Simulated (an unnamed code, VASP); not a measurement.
# The cost of calculations on ZrZn2Te4

The system is a crystal of composition ZrZn2Te4. A relaxation of cell and atoms at the r²SCAN+rVV10 level (7 atoms, 6×6×6 k mesh) finished in 3.9 min in the unnamed code, on 4 threads of an Arm Neoverse V2.

Starting cell: 7 atoms, space group R3m, edges of 13.705 Å, angles of 17.2°, 28.12 Å³ per atom. Relaxation of cell and atoms, computed with the unnamed code. Settings: plane waves to 500 eV with PAW; a 6×6×6 k mesh; no spin polarisation. r²SCAN+rVV10 took 3.9 min on 4 threads of an Arm Neoverse V2. Result: relaxed volume 30.75 Å³/atom, gap 0.26 eV.

The cell is the same as at the start above. Single point with forces and stress, computed with VASP 6.6.1. Settings: plane waves to 500 eV with PAW (Te, Zn, Zr_sv); a 6×6×6 k mesh; no spin polarisation; PBEsol. Result: no gap, pressure 0.1 GPa, largest force 0.022 eV/Å.

The r²SCAN+rVV10 run was launched with `dft run input.yaml --threads 4 --pin off --max-ram 4608MiB --backend cpu --events-out ev --progress --plain --runs-dir out`.

Times are wall-clock times, each measured once on a host shared with other jobs, which makes it rough. The unnamed code was a development build of December 2026, and later builds may differ in speed. Gaps are read on the k mesh, which can miss the band edges. Results belong to these settings; their convergence is not shown here.
